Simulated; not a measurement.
# C2H4Al at 6 levels of theory: results, times and hardware

C2H4Al has 7 atoms, and is taken here with a charge of +1 and with spin multiplicity 1. A run at the CCSD(T)/def2-TZVPP level (160 basis functions) took 13 s, on 2 threads of an Intel Xeon Platinum 8259CL (Cascade Lake).

Neighbour distances: Al–C 1.88 Å, C–C 1.34 Å, Al–H 1.56 Å, C–H 1.09 Å. Single points, computed with an electronic-structure code. Settings: def2-TZVPP (160 functions). Each run used 2 threads of an Intel Xeon Platinum 8259CL (Cascade Lake).
- PBE-D4: 1.6 s; energy −320.51069 hartree
- r²SCAN-D4: 3.3 s; energy −320.67472 hartree
- B3LYP-D4: 2.6 s; energy −320.79041 hartree
- PBE0-D4: 2.2 s; energy −320.54205 hartree, HOMO–LUMO gap 6.29 eV
- ωB97M-V: 7.5 s; energy −320.69779 hartree
- CCSD(T) (7 frozen orbitals): 13 s; energy −320.14177 hartree, correlation energy −0.41939 hartree

With matching settings and hardware, r²SCAN-D4 took about 2.1 times as long as PBE-D4, ωB97M-V about 4.8 times and CCSD(T) about 8.4 times.

The CCSD(T) run was launched with `dft run in.yaml --threads 2 --pin off --events-out ev --progress --plain --max-ram 4352MiB`.

Times are wall-clock times, each measured once on a host shared with other jobs, which makes it rough. The times of the program are those of a development build of December 2026. Unless noted, its times include a search for a lower state from other starts. Results belong to these settings; their convergence is not shown here.
